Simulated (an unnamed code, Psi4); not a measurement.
# MoHO3F at 13 levels of theory: results, times and hardware

MoHO3F (SMILES [O]=[Mo](=[O])([OH])[F]) has 6 atoms, and is taken here as neutral and with spin multiplicity 1. A run at the CCSD(T)/def2-TZVPP level (194 basis functions) took 3.4 min in the unnamed code, on 4 threads of an Arm Neoverse N1.

Neighbour distances: Mo–F 1.84 Å, Mo–O 1.67 to 1.86 Å, O–H 0.96 Å. Single points, computed with the unnamed code. Settings: core potential. Hardware for each run: 4 threads of an Arm Neoverse N1.

| Method | Basis | Energy (hartree) | Correlation energy (hartree) | HOMO–LUMO gap (eV) | Dipole (D) | Wall time | Notes |
| --- | --- | --- | --- | --- | --- | --- | --- |
| LDA | def2-TZVPP (194 functions) | −392.35709 | – | 4.55 | – | 1.6 s |  |
| revPBE-D4 | def2-TZVPP (194 functions) | −394.66364 | – | 4.58 | – | 2.6 s |  |
| B97M-V | def2-TZVPP (194 functions) | −394.57683 | – | 5.08 | – | 9.5 s |  |
| r²SCAN-D4 | def2-TZVPP (194 functions) | −394.58119 | – | 4.97 | 2.84 | 6.5 s | also forces |
| CAM-B3LYP-D4 | def2-TZVPP (194 functions) | −394.52593 | – | 9.50 | – | 3.9 s |  |
| HSE06-D4 | def2-TZVPP (194 functions) | −394.30583 | – | 6.17 | – | 3.7 s |  |
| PBE0-D4 | def2-TZVPP (194 functions) | −394.31969 | – | 6.96 | – | 3.3 s |  |
| PBE-QIDH | def2-TZVPP (194 functions) | −394.21402 | – | – | – | 7.0 s | 4 frozen orbitals |
| MP2 | def2-QZVPP (339 functions) | −394.12223 | −1.71569 | – | – | 16 s | 4 frozen orbitals |
| RPA@PBE | def2-TZVPP (194 functions) | −394.50904 | −2.21790 | – | – | 7.0 s | 4 frozen orbitals |
| CCSD(T) | def2-TZVPP (194 functions) | −393.96680 | −1.58062 | – | – | 3.4 min | 4 frozen orbitals |

With matching settings and hardware, PBE-QIDH/def2-TZVPP took about 4.5 times as long as LDA/def2-TZVPP, RPA@PBE/def2-TZVPP about 4.5 times and CCSD(T)/def2-TZVPP about 130 times. No ratio to LDA/def2-TZVPP is drawn for r²SCAN-D4/def2-TZVPP or MP2/def2-QZVPP, since the runs differ in settings.

Neighbour distances: Mo–F 1.84 Å, Mo–O 1.67 to 1.86 Å, O–H 0.96 Å. Single points, run with Psi4 1.11. Settings: density fitting; core potential. Each one ran with 2 threads of an Intel Xeon Platinum 8259CL (Cascade Lake).

| Method | Basis | Energy (hartree) | Correlation energy (hartree) | HOMO–LUMO gap (eV) | Dipole (D) | Notes |
| --- | --- | --- | --- | --- | --- | --- |
| PBE-D4 | def2-TZVPP (194 functions) | −394.41145 | – | 4.57 | 2.78 |  |
| r²SCAN-D4 | def2-TZVPP (194 functions) | −394.58121 | – | 4.97 | 2.84 |  |
| B3LYP-D4 | def2-TZVPP (194 functions) | −394.69797 | – | 6.45 | 2.85 |  |
| MP2 | def2-QZVPP (339 functions) | −394.12191 | −1.71545 | – | – | 4 frozen orbitals; density fitting for correlation |
| CCSD(T) | def2-TZVPP (194 functions) | −393.96751 | −1.58139 | – | – | 4 frozen orbitals; density fitting for correlation |

No ratio to PBE-D4/def2-TZVPP is drawn for the higher levels, since the runs differ in settings.

The CCSD(T)/def2-TZVPP (unnamed code) run was launched with `dft run in.yaml --threads 4 --pin off --events-out ev --progress --plain --max-ram 10444MiB`.

Times are wall-clock times, each measured once on a host shared with other jobs, which makes it rough. The unnamed code was a development build of December 2026, and later builds may differ in speed. Unless noted, its times include a search for a lower state from other starts. Results belong to these settings; their convergence is not shown here.
